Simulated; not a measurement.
# ReO2 at 9 levels of theory: results, times and hardware

ReO2 has 3 atoms, and is taken here with a charge of +1 and with spin multiplicity 3, which need not be its ground state. A run at the RPA@PBE/def2-TZVP level (102 basis functions) took 1.6 s, on 4 threads of an Arm Neoverse V2, building on an earlier run.

Neighbour distances: Re–O 1.66 Å. Single points, computed with an electronic-structure code. Settings: def2-TZVP (102 functions); unrestricted; no search from other starts; core potential; started from an earlier run. Each run used 4 threads of an Arm Neoverse V2.

| Method | Energy (hartree) | Correlation energy (hartree) | Wall time | Notes |
| --- | --- | --- | --- | --- |
| PBE-D4 | −228.38589 | – | 0.90 s |  |
| revPBE-D4 | −228.53292 | – | 0.90 s |  |
| r²SCAN-D4 | −228.44818 | – | 2.3 s |  |
| r²SCAN0-D4 | −228.32963 | – | 2.5 s |  |
| r²SCANh-D4 | −228.40012 | – | 2.4 s |  |
| ωB97X-V | −228.35137 | – | 4.8 s |  |
| MP2 | −227.71674 | −0.74697 | 1.1 s | 2 frozen orbitals |
| RPA@PBE | −228.13004 | −1.24602 | 1.6 s | 2 frozen orbitals |

No ratio to PBE-D4 is drawn for the higher levels, because of a start from an earlier run. ⟨S²⟩ of the unrestricted determinant reaches 3.18, against 2.00 for a pure spin state.

Neighbour distances: Re–O 1.66 Å. Single points, run with an electronic-structure code. Settings: def2-TZVPP; unrestricted; core potential. Hardware for each run: 2 threads of an Intel Xeon at 2.5 GHz (Skylake/Cascade Lake).

| Method | Energy (hartree) | Wall time | Notes |
| --- | --- | --- | --- |
| PBE-D4 | −228.39090 | 8.6 s |  |
| B2PLYP | −228.27197 | 20 s | 2 frozen orbitals |

No ratio is drawn from the two times, because of searches for a lower state.

The RPA@PBE/def2-TZVP run was launched with `dft run in.yaml --threads 4 --pin off --events-out ev --progress --plain --max-ram 3916MiB`.

Each time is the wall time of a single run on a shared host, where other jobs can slow it. The program was a development build of December 2026, and later builds may differ in speed. Unless noted, its times include a search for a lower state from other starts. The results hold for the settings shown, and need not be converged.
